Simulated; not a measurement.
# Timings for SiH2TeS: PBE, CCSD(T) and more

SiH2TeS has 5 atoms, and is taken here as neutral and with spin multiplicity 1. A run at the CCSD(T)/def2-TZVPP level (162 basis functions) took 40 s, on 2 threads of an Arm Neoverse V1. Every run below took under a minute.

Neighbour distances: Si–Te 2.29 Å, S–H 1.34 Å. No bond of normal length joins SiTe and H2S, which come within 3.06 Å. Single points, run with an electronic-structure code. Settings: def2-TZVPP (162 functions); core potential. Each run used 2 threads of an Arm Neoverse V1.

| Method | Energy (hartree) | Correlation energy (hartree) | HOMO–LUMO gap (eV) | Wall time | Notes |
| --- | --- | --- | --- | --- | --- |
| PBE-D4 | −956.61624 | – | – | 1.8 s |  |
| r²SCAN-D4 | −956.98230 | – | – | 4.1 s |  |
| B3LYP-D4 | −957.07205 | – | – | 2.3 s |  |
| PBE0-D4 | −956.68624 | – | 4.10 | 2.6 s |  |
| ωB97M-V | −956.85932 | – | – | 8.5 s |  |
| CCSD(T) | −955.43325 | −0.78573 | – | 40 s | 14 frozen orbitals |

On like hardware and at like settings, r²SCAN-D4 took about 2.3 times as long as PBE-D4, ωB97M-V about 4.9 times and CCSD(T) about 23 times.

The CCSD(T) run was launched with `dft run in.yaml --threads 2 --pin off --events-out ev --progress --plain --max-ram 4352MiB`.

Times are wall-clock times, each measured once on a host shared with other jobs, which makes it rough. The times of the program are those of a development build of December 2026. Unless noted, its times include a search for a lower state from other starts. The results hold for the settings shown, and need not be converged.
